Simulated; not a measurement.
# Timings for C2H4FO: PBE, CCSD(T) and more

C2H4FO has 8 atoms, and is taken here with a charge of −1 and with spin multiplicity 1. A run at the CCSD(T)/def2-TZVPPD level (222 basis functions) took 40 s, on 4 threads of an Intel Xeon Platinum 8488C (Sapphire Rapids). Every run below took under a minute.

Neighbour distances: C–F 1.60 Å, C–O 1.26 Å, C–C 1.53 Å, C–H 1.09 to 1.12 Å. Single points, run with an electronic-structure code. Each run used 4 threads of an Intel Xeon Platinum 8488C (Sapphire Rapids).

| Method | Basis | Energy (hartree) | Correlation energy (hartree) | HOMO–LUMO gap (eV) | Wall time | Notes |
| --- | --- | --- | --- | --- | --- | --- |
| BLYP-D4 | def2-TZVPPD (222 functions) | −253.78396 | – | – | 1.1 s |  |
| PBE-D4 | def2-TZVPPD (222 functions) | −253.55473 | – | – | 0.90 s |  |
| B97M-V | def2-TZVPPD (222 functions) | −253.76385 | – | – | 3.1 s |  |
| r²SCAN-D4 | def2-TZVPPD (222 functions) | −253.69891 | – | – | 1.6 s |  |
| HF | STO-3G (24 functions) | −248.76596 | – | – | 0.10 s |  |
| B3LYP-D4 | def2-TZVPPD (222 functions) | −253.83943 | – | – | 1.4 s |  |
| PBE0-D4 | def2-TZVPPD (222 functions) | −253.55239 | – | 4.89 | 1.3 s |  |
| ωB97M-V | def2-TZVPPD (222 functions) | −253.73416 | – | – | 3.2 s |  |
| B2PLYP | def2-TZVPPD (222 functions) | −253.65083 | – | – | 2.5 s | 4 frozen orbitals |
| MP2 | def2-QZVPPD (390 functions) | −253.39772 | −0.92711 | – | 8.5 s | 4 frozen orbitals |
| CCSD(T) | def2-TZVPPD (222 functions) | −253.37390 | −0.91355 | – | 40 s | 4 frozen orbitals |

At the same numerical settings on the same kind of machine, ωB97M-V/def2-TZVPPD took about 2.9 times as long as BLYP-D4/def2-TZVPPD, B2PLYP/def2-TZVPPD about 2.2 times and CCSD(T)/def2-TZVPPD about 36 times. No ratio to BLYP-D4/def2-TZVPPD is drawn for MP2/def2-QZVPPD, since the runs differ in settings.

The CCSD(T)/def2-TZVPPD run was launched with `dft run in.yaml --threads 4 --pin off --events-out ev --progress --plain --max-ram 9574MiB`.

Times are wall-clock times, each measured once on a host shared with other jobs, which makes it rough. The program was a development build of December 2026, and later builds may differ in speed. Unless noted, its times include a search for a lower state from other starts. The results hold for the settings shown, and need not be converged.
